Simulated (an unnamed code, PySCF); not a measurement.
# What LDA and CCSD(T) cost for C7H8S

C7H8S (SMILES SCc1ccccc1) has 16 atoms, and is taken here as neutral and with spin multiplicity 1. A run at the CCSD(T)/def2-TZVPP level (371 basis functions) took 23 s in the unnamed code, on one NVIDIA H100 GPU and 2 threads of an AMD EPYC 7R13 (Zen 3).

Neighbour distances: C–S 1.82 Å, C–C 1.38 to 1.50 Å, S–H 1.34 Å, C–H 1.08 to 1.09 Å. Single points, computed with the unnamed code. Each one ran with one NVIDIA H100 GPU and 2 threads of an AMD EPYC 7R13 (Zen 3).

| Method | Basis | Energy (hartree) | Correlation energy (hartree) | HOMO–LUMO gap (eV) | Dipole (D) | Wall time | Notes |
| --- | --- | --- | --- | --- | --- | --- | --- |
| LDA | def2-TZVPP (371 functions) | −665.97596 | – | 4.03 | – | 4.8 s |  |
| revPBE-D4 | def2-TZVPP (371 functions) | −669.76655 | – | 4.17 | – | 7.0 s |  |
| B97M-V | def2-TZVPP (371 functions) | −669.78054 | – | 4.70 | – | 7.0 s |  |
| r²SCAN-D4 | def2-TZVPP (371 functions) | −669.67872 | – | 4.55 | 1.42 | 6.5 s | also forces |
| BHLYP-D4 | def2-TZVPP (371 functions) | −669.71110 | – | 8.21 | – | 8.0 s |  |
| HSE06-D4 | def2-TZVPP (371 functions) | −669.38530 | – | 5.44 | – | 8.0 s |  |
| PBE0-D4 | def2-TZVPP (371 functions) | −669.40948 | – | 6.21 | – | 6.0 s |  |
| B2PLYP | def2-TZVPP (371 functions) | −669.49056 | – | – | – | 8.5 s | 12 frozen orbitals |
| MP2 | def2-QZVPP (709 functions) | −668.77920 | −1.38088 | – | – | 12 s | 12 frozen orbitals |
| RPA@PBE | def2-TZVPP (371 functions) | −669.38889 | −2.08552 | – | – | 5.0 s | 12 frozen orbitals |
| CCSD(T) | def2-TZVPP (371 functions) | −668.78496 | −1.40927 | – | – | 23 s | 12 frozen orbitals |

No ratio to LDA/def2-TZVPP is drawn for the higher levels, because of different settings or a GPU on a shared host.

Neighbour distances: C–S 1.82 Å, C–C 1.38 to 1.50 Å, S–H 1.34 Å, C–H 1.08 to 1.09 Å. NMR calculations, computed with PySCF 2.14.0 (with in-house routines). Settings: pcSseg-2 (407 functions); density fitting. Hardware for each run: 2 threads of an Intel Xeon at 2.5 GHz.

| Method | Mean C shielding (ppm) | Mean H shielding (ppm) | HOMO–LUMO gap (eV) |
| --- | --- | --- | --- |
| KT3 | 67.3 | 25.91 | 4.25 |
| ωB97X-D | 59.2 | 25.74 | 9.74 |

On like hardware and at like settings, ωB97X-D took about as long as KT3.

The CCSD(T)/def2-TZVPP run was launched with `dft run in.yaml --threads 2 --pin off --events-out ev --progress --plain --max-ram 32768MiB --backend cuda --devices 0, --max-vram 18GiB`.

Times are wall-clock times, each measured once on a shared host, where other jobs can slow it. Other jobs may have used the GPU too. The unnamed code was a development build of December 2026, and later builds may differ in speed. Unless noted, its times include a search for a lower state from other starts. The results hold for the settings shown, and need not be converged.
